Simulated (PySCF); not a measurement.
What PBE and B3LYP cost for C3H5ClOSi

C3H5ClOSi has 11 atoms, and is taken here as neutral and with spin multiplicity 1. An NMR calculation at the B3LYP/pcSseg-2 level (300 basis functions) took 52 s in PySCF, on 1 thread of an Arm Neoverse V2. Every run below took under five minutes.

Neighbour distances include: C–Cl 1.71 Å, Si–O 1.66 Å, Si–C 1.87 to 2.33 Å, C–C 1.35 to 1.52 Å. NMR calculations, computed with PySCF 2.14.0 (with in-house routines). Settings: pcSseg-2 (300 functions); density fitting. Each run used 1 thread of an Arm Neoverse V2.

Method   Mean C shielding (ppm)  Mean H shielding (ppm)  HOMO–LUMO gap (eV)  Wall time
B97-D    69.1                    27.94                   4.68                61 s
PBE      66.1                    27.66                   4.61                64 s
B3LYP    64.3                    27.94                   6.24                52 s
LC-ωPBE  71.1                    27.89                   11.53               81 s
PBE0     70.0                    27.76                   6.69                54 s

At the same numerical settings on the same kind of machine, PBE0 took about 0.85 times as long as PBE. A ratio under one can come from fewer iterations or a quieter host. No ratio to PBE is drawn for B3LYP or LC-ωPBE, because of possibly different loads on the hosts.

Each time is the wall time of a single run on a shared host, where other jobs can slow it. The results hold for the settings shown, and need not be converged.
